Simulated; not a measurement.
# Cd7S6Cl2 at 2 levels of theory: results, times and hardware

Cd7S6Cl2 has 15 atoms, and is taken here as neutral and with spin multiplicity 3, which need not be its ground state. A run at the PBE0-D4/def2-TZVP level (576 basis functions) needed 24 s, on one NVIDIA H100 GPU and 2 threads of an AMD EPYC 7R13 (Zen 3). Every run below took under a minute.

Neighbour distances: Cd–Cd 3.19 to 3.59 Å, Cd–Cl 2.45 to 2.62 Å, Cd–S 2.32 to 2.92 Å. Single points, computed with an electronic-structure code. Settings: def2-TZVP (576 functions); unrestricted; no search from other starts; density fitting; core potential. Hardware for each run: one NVIDIA H100 GPU and 2 threads of an AMD EPYC 7R13 (Zen 3).

| Method | Energy (hartree) | Wall time | Notes |
| --- | --- | --- | --- |
| PBE-D4 | −4483.17939 | 16 s | started from an earlier run |
| PBE0-D4 | −4483.34820 | 24 s |  |

No ratio is drawn from the two times, since the runs differ in settings.

The PBE0-D4 run was launched with `dft run in.yaml --threads 2 --pin off --events-out ev --progress --plain --max-ram 22528MiB --backend cuda --devices 0, --max-vram 18GiB`.

Each time is the wall time of a single run on a shared host, where other jobs can slow it. Other jobs may have used the GPU too. The program was a development build of December 2026, and later builds may differ in speed. The results hold for the settings shown, and need not be converged.
